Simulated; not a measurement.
# BSi at 2 levels of theory: results, times and hardware

The system is a crystal of composition BSi. A run at the r²SCAN level (8 atoms, 10×6×8 k mesh) finished in 5.8 min, on 1 thread of an Intel Xeon Platinum 8375C (Ice Lake). Every run below took under ten minutes.

Cell: 8 atoms, space group P2_1, edges of 3.448, 5.801 and 4.933 Å, angles of 90°, 107.1° and 90°, 11.79 Å³ per atom. Single points with forces, stress, bands on a path, DOS, Bader charges and populations, computed with an electronic-structure code. Settings: a 10×6×8 k mesh; no spin polarisation. Hardware for each run: 1 thread of an Intel Xeon Platinum 8375C (Ice Lake).

| Method | Basis | Gap (eV) | Pressure (GPa) | Largest force (eV/Å) | Wall time | Notes |
| --- | --- | --- | --- | --- | --- | --- |
| PBE | PAW, 420 eV | none | 0.0 | 0.001 | 4.9 min | also fields on a grid |
| r²SCAN | PAW, 500 eV | none | −1.2 | 0.109 | 5.8 min |  |

No ratio is drawn from the two times, since the runs differ in settings.

Starting cell: 4 atoms, space group P6_3mc, edges of 3.158, 3.158 and 5.184 Å, angles of 90°, 90° and 120°, 11.19 Å³ per atom. Relaxation of cell and atoms, computed with an electronic-structure code. Settings: plane waves to 500 eV with PAW; a 6×6×4 k mesh; no spin polarisation. r²SCAN took 56 s on 1 thread of an Intel Xeon at 2.5 GHz (Skylake/Cascade Lake). Result: relaxed volume 12.75 Å³/atom, no gap.

The r²SCAN (single point) run was launched with `dft run input.yaml --threads 1 --pin off --max-ram 2560MiB --backend cpu --events-out ev --progress --plain --runs-dir out`.

Each time is the wall time of a single run on a host shared with other jobs, which makes it rough. The times of the program are those of a development build of December 2026. The results hold for the settings shown, and need not be converged.
